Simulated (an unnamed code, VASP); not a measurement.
# Br at 4 levels of theory: results, times and hardware

The system is a crystal of composition Br. A run at the HSE06 level (1 atom, 7×7×7 k mesh) finished in 42 min in VASP, with 1 MPI rank on an Intel Xeon.

Cell: 1 atom, space group Immm, edges of 4.173 Å, angles of 144.1°, 131.3° and 62°, 31.68 Å³ per atom. Single points, run with VASP 6.6.1. Settings: no spin polarisation.

| Method | Basis | k mesh | Gap (eV) | Pressure (GPa) | Wall time | Hardware | Notes |
| --- | --- | --- | --- | --- | --- | --- | --- |
| PBE | PAW (Br), 520 eV | 8×8×8 | none | 1.0 | 64 s | 1 MPI rank, AMD EPYC 7R13 (Zen 3) |  |
| PBEsol | PAW (Br), 400 eV | 7×7×7 | none | −1.6 | 10 s | 1 MPI rank, Intel Xeon | also field gradients |
| r²SCAN | PAW (Br), 550 eV | 26×26×26 | none | 0.1 | 27 min | 1 MPI rank, Intel Xeon |  |
| HSE06 | PAW (Br), 400 eV | 7×7×7 | none | −0.9 | 42 min | 1 MPI rank, Intel Xeon | also field gradients |

No ratio to PBE is drawn for r²SCAN or HSE06, since the runs differ in hardware and settings. The times of r²SCAN and HSE06 include a first step with PBE, which took 5.9 min and 8.2 s.

The cell is the same as above. Single points with forces, stress, populations and field gradients, run with the unnamed code. Settings: no spin polarisation. Each run used 2 threads of an Intel Xeon Platinum 8488C (Sapphire Rapids).

| Method | Basis | k mesh | Gap (eV) | Pressure (GPa) | Notes |
| --- | --- | --- | --- | --- | --- |
| PBEsol | PAW (an earlier set), 420 eV | 7×7×7 | none | −1.6 |  |
| r²SCAN | PAW (an earlier set), 500 eV | 16×16×16 | none | 0.0 | also fields on a grid |
| HSE06 | PAW (an earlier set), 420 eV | 7×7×7 | none | −0.9 |  |

Each step of the HSE06 (VASP) run was launched with `mpirun -np 1 vasp_std > vasp.out`.

Times are wall-clock times, each measured once on a shared host, where other jobs can slow it. The results hold for the settings shown, and need not be converged.
